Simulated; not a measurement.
# K2AgGaF6: results and run times by method

The system is a crystal of composition K2AgGaF6. A run at the r²SCAN level (10 atoms, 6×6×6 k mesh) finished in 64 s, on 2 threads of an Arm Neoverse N1. Every run below took under five minutes.

Cell: 10 atoms, space group Fm-3m, edges of 6.141 Å, angles of 60°, 16.37 Å³ per atom. Single points with forces and stress, run with an electronic-structure code. Settings: no spin polarisation.

| Method | Basis | k mesh | Gap (eV) | Pressure (GPa) | Largest force (eV/Å) | Wall time | Hardware | Notes |
| --- | --- | --- | --- | --- | --- | --- | --- | --- |
| PBE | PAW, 420 eV | 4×4×4 | 2.23 | 0.0 | 0.019 | 14 s | 2 threads, Intel Xeon at 2.5 GHz (Skylake/Cascade Lake) |  |
| PBEsol | PAW, 420 eV | 4×4×4 | 2.11 | −3.1 | 0.148 | 1.5 s | 2 threads, Intel Xeon 6975P-C (Granite Rapids) |  |
| r²SCAN | PAW, 500 eV | 6×6×6 | 2.80 | −3.7 | 0.347 | 64 s | 2 threads, Arm Neoverse N1 | also Bader charges and fields on a grid |

No ratio to PBE is drawn for r²SCAN, since the runs differ in hardware and settings.

The r²SCAN run was launched with `dft run input.yaml --threads 2 --pin off --max-ram 4096MiB --backend cpu --events-out ev --progress --plain --runs-dir out`.

Each time is the wall time of a single run on a shared host, where other jobs can slow it. The times of the program are those of a development build of December 2026. Gaps are read on the k mesh, which can miss the band edges. Results belong to these settings; their convergence is not shown here.
